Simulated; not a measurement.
What LDA and CCSD(T) cost for C3H4BrNO

C3H4BrNO (SMILES CC(=O)C(=N)Br) has 10 atoms, and is taken here as neutral and with spin multiplicity 1. A run at the CCSD(T)/def2-TZVPP level (259 basis functions) finished in 8.0 min, on 4 threads of an Arm Neoverse V1.

Neighbour distances include: C–Br 1.91 Å, C–O 1.20 Å, C–N 1.25 Å, C–C 1.50 to 1.53 Å. Single points, computed with an electronic-structure code. Hardware for each run: 4 threads of an Arm Neoverse V1.

Method     Basis                       Energy (hartree)  Correlation energy (hartree)  HOMO–LUMO gap (eV)  Dipole (D)  Wall time  Notes
LDA        def2-TZVPP (259 functions)  −2815.33642       –                             2.76                –           1.8 s
BLYP-D4    def2-TZVPP (259 functions)  −2820.91750       –                             2.91                –           4.5 s
B97M-V     def2-TZVPP (259 functions)  −2820.45189       –                             3.60                –           15 s
r²SCAN-D4  def2-TZVPP (259 functions)  −2820.79431       –                             3.30                2.38        11 s       also forces
HSE06-D4   def2-TZVPP (259 functions)  −2820.35755       –                             4.64                –           5.5 s
LC-ωPBE    def2-TZVPP (259 functions)  −2820.41590       –                             10.48               –           3.8 s
PBE0-D4    def2-TZVPP (259 functions)  −2820.36598       –                             5.43                –           6.0 s
PBE-QIDH   def2-TZVPP (259 functions)  −2820.00800       –                             –                   –           9.5 s      14 frozen orbitals
MP2        def2-QZVPP (494 functions)  −2819.36706       −1.56844                      –                   –           45 s       14 frozen orbitals
RPA@PBE    def2-TZVPP (259 functions)  −2819.50046       −1.83595                      –                   –           9.5 s      14 frozen orbitals
CCSD(T)    def2-TZVPP (259 functions)  −2819.00164       −1.26311                      –                   –           8.0 min    14 frozen orbitals

With matching settings and hardware, PBE-QIDH/def2-TZVPP took about 5.3 times as long as LDA/def2-TZVPP, RPA@PBE/def2-TZVPP about 5.3 times and CCSD(T)/def2-TZVPP about 270 times. No ratio to LDA/def2-TZVPP is drawn for r²SCAN-D4/def2-TZVPP or MP2/def2-QZVPP, since the runs differ in settings.

The CCSD(T)/def2-TZVPP run was launched with:
    dft run in.yaml --threads 4 --pin off --events-out ev --progress --plain --max-ram 10444MiB

Times are wall-clock times, each measured once on a shared host, where other jobs can slow it. The program was a development build of December 2026, and later builds may differ in speed. Unless noted, its times include a search for a lower state from other starts. The results hold for the settings shown, and need not be converged.
